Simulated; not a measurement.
# Timings for CuAl2: PBE, CCSD(T) and more

CuAl2 has 3 atoms, and is taken here as neutral and with spin multiplicity 4, which need not be its ground state. A run at the CCSD(T)/def2-TZVPP level (148 basis functions) needed 12 s, on 2 threads of an Arm Neoverse V2, building on an earlier run. Every run below took under a minute.

Neighbour distances: Cu–Al 2.40 Å, Al–Al 2.74 Å. Single points, run with an electronic-structure code. Settings: unrestricted; no search from other starts. Each one ran with 2 threads of an Arm Neoverse V2.

| Method | Basis | Energy (hartree) | Correlation energy (hartree) | Wall time | Notes |
| --- | --- | --- | --- | --- | --- |
| PBE-D4 | def2-TZVP (119 functions) | −2124.83100 | – | 2.3 s | started from an earlier run |
| revPBE-D4 | def2-TZVP (119 functions) | −2125.14440 | – | 2.3 s | started from an earlier run |
| r²SCAN-D4 | def2-TZVP (119 functions) | −2125.26192 | – | 7.0 s | started from an earlier run |
| HF | STO-3G (36 functions) | −2098.40246 | – | 1.4 s |  |
| BHLYP-D4 | def2-TZVP (119 functions) | −2125.26129 | – | 4.2 s | started from an earlier run |
| LC-ωPBE | def2-TZVP (119 functions) | −2124.91407 | – | 7.0 s | started from an earlier run |
| r²SCANh-D4 | def2-TZVP (119 functions) | −2125.23427 | – | 8.0 s | started from an earlier run |
| B2PLYP | def2-TZVP (119 functions) | −2124.78454 | – | 4.9 s | 19 frozen orbitals; started from an earlier run |
| MP2 | def2-TZVP (119 functions) | −2123.25188 | −0.53922 | 2.1 s | 19 frozen orbitals; started from an earlier run |
| RPA@PBE | def2-TZVP (119 functions) | −2123.40698 | −0.76525 | 3.2 s | 19 frozen orbitals; started from an earlier run |
| CCSD(T) | def2-TZVPP (148 functions) | −2123.31925 | −0.60584 | 12 s | 19 frozen orbitals; started from an earlier run |

No ratio to PBE-D4/def2-TZVP is drawn for the higher levels, because of different settings or a start from an earlier run. ⟨S²⟩ of the unrestricted determinant reaches 4.84, against 3.75 for a pure spin state.

The CCSD(T)/def2-TZVPP run was launched with `dft run in.yaml --threads 2 --pin off --events-out ev --progress --plain --max-ram 4352MiB`.

Times are wall-clock times, each measured once on a shared host, where other jobs can slow it. The program was a development build of December 2026, and later builds may differ in speed. The results hold for the settings shown, and need not be converged.
